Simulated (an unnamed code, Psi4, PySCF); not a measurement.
# What CCSD(T) cost for CH2GaNO

CH2GaNO (SMILES O=C=[N][GaH2]) has 6 atoms, and is taken here as neutral and with spin multiplicity 1. A run at the CCSD(T)/def2-TZVPP level (169 basis functions) needed 33 s in the unnamed code, on 4 threads of an Arm Neoverse V1.

Neighbour distances: Ga–N 1.83 Å, C–O 1.17 Å, C–N 1.19 Å, Ga–H 1.55 Å. Single points, computed with the unnamed code. Hardware for each run: 4 threads of an Arm Neoverse V1.

| Method | Basis | Energy (hartree) | Correlation energy (hartree) | HOMO–LUMO gap (eV) | Dipole (D) | Wall time | Notes |
| --- | --- | --- | --- | --- | --- | --- | --- |
| LDA | def2-TZVPP (169 functions) | −2089.87317 | – | 3.95 | – | 0.65 s |  |
| revPBE-D4 | def2-TZVPP (169 functions) | −2094.05697 | – | 4.10 | – | 1.1 s |  |
| B97M-V | def2-TZVPP (169 functions) | −2093.83555 | – | 4.46 | – | 4.4 s |  |
| r²SCAN-D4 | def2-TZVPP (169 functions) | −2094.13527 | – | 4.62 | 2.90 | 2.9 s | also forces |
| HSE06-D4 | def2-TZVPP (169 functions) | −2093.78151 | – | 5.40 | – | 1.8 s |  |
| PBE0-D4 | def2-TZVPP (169 functions) | −2093.79016 | – | 6.17 | – | 1.5 s |  |
| ωB97M-V | def2-TZVPP (169 functions) | −2094.07541 | – | – | – | 4.7 s |  |
| B2PLYP | def2-TZVPP (169 functions) | −2093.74909 | – | – | – | 2.6 s | 12 frozen orbitals |
| MP2 | def2-QZVPP (320 functions) | −2092.82424 | −1.07945 | – | – | 8.5 s | 12 frozen orbitals |
| RPA@PBE | def2-TZVPP (169 functions) | −2092.84459 | −1.21630 | – | – | 2.5 s | 12 frozen orbitals |
| CCSD(T) | def2-TZVPP (169 functions) | −2092.52387 | −0.82711 | – | – | 33 s | 12 frozen orbitals |

On like hardware and at like settings, B2PLYP/def2-TZVPP took about 2.4 times as long as revPBE-D4/def2-TZVPP, RPA@PBE/def2-TZVPP about 2.3 times and CCSD(T)/def2-TZVPP about 30 times. No ratio to revPBE-D4/def2-TZVPP is drawn for r²SCAN-D4/def2-TZVPP or MP2/def2-QZVPP, since the runs differ in settings.

Neighbour distances: Ga–N 1.83 Å, C–O 1.17 Å, C–N 1.19 Å, Ga–H 1.55 Å. Single points, run with PySCF 2.14.0. Settings: def2-TZVPP (169 functions). Each one ran with 1 thread of an Arm Neoverse V1.

| Method | Energy (hartree) | Correlation energy (hartree) | HOMO–LUMO gap (eV) | Dipole (D) | Notes |
| --- | --- | --- | --- | --- | --- |
| PBE-D4 | −2093.75642 | – | 4.05 | 2.80 |  |
| r²SCAN-D4 | −2094.13527 | – | 4.62 | 2.90 |  |
| B3LYP-D4 | −2094.29068 | – | 5.66 | 3.03 |  |
| B2PLYP | −2093.74909 | – | – | – | 12 frozen orbitals |
| MP2 | −2092.48804 | −0.79127 | – | – | 12 frozen orbitals |

No ratio to PBE-D4 is drawn for the higher levels, since the runs differ in settings.

Neighbour distances at the start: Ga–N 1.84 Å, C–O 1.18 Å, C–N 1.21 Å, Ga–H 1.57 Å. Geometry optimisations, computed with the unnamed code. Hardware for each run: 1 thread of an Arm Neoverse V2.

| Method | Basis | Energy (hartree) | Correlation energy (hartree) | Dipole (D) | Wall time |
| --- | --- | --- | --- | --- | --- |
| PBE0-D4 | def2-SVP (84 functions) | −2093.34905 | – | 2.80 | 20 s |
| MP2 | def2-TZVP | −2092.48160 | −0.78740 | – | 59 s |

No cost ratio is given, since the runs differ in settings.

Another geometry was used too. Neighbour distances: Ga–N 1.84 Å, C–O 1.17 Å, C–N 1.20 Å, Ga–H 1.55 to 1.56 Å. Single points, computed with Psi4 1.11. Settings: density fitting. Each run used 2 threads of an AMD EPYC 7R43 (Zen 3).

| Method | Basis | Energy (hartree) | Correlation energy (hartree) | HOMO–LUMO gap (eV) | Dipole (D) | Notes |
| --- | --- | --- | --- | --- | --- | --- |
| PBE-D4 | def2-TZVPP (169 functions) | −2093.75706 | – | 4.21 | 2.60 |  |
| r²SCAN-D4 | def2-TZVPP (169 functions) | −2094.13587 | – | 4.79 | 2.70 |  |
| ωB97M-V | def2-TZVPP (169 functions) | −2094.07580 | – | 10.28 | 2.88 |  |
| MP2 | def2-QZVPP (320 functions) | −2092.82447 | −1.08010 | – | – | 12 frozen orbitals; density fitting for correlation |
| CCSD(T) | def2-TZVPP (169 functions) | −2092.52484 | −0.82852 | – | – | 12 frozen orbitals; density fitting for correlation |

No ratio to PBE-D4/def2-TZVPP is drawn for the higher levels, since the runs differ in settings.

The CCSD(T)/def2-TZVPP (unnamed code) run was launched with `dft run in.yaml --threads 4 --pin off --events-out ev --progress --plain --max-ram 10444MiB`.

Each time is the wall time of a single run on a host shared with other jobs, which makes it rough. The times of the unnamed code are those of a development build of December 2026. Unless noted, its times include a search for a lower state from other starts. The results hold for the settings shown, and need not be converged.
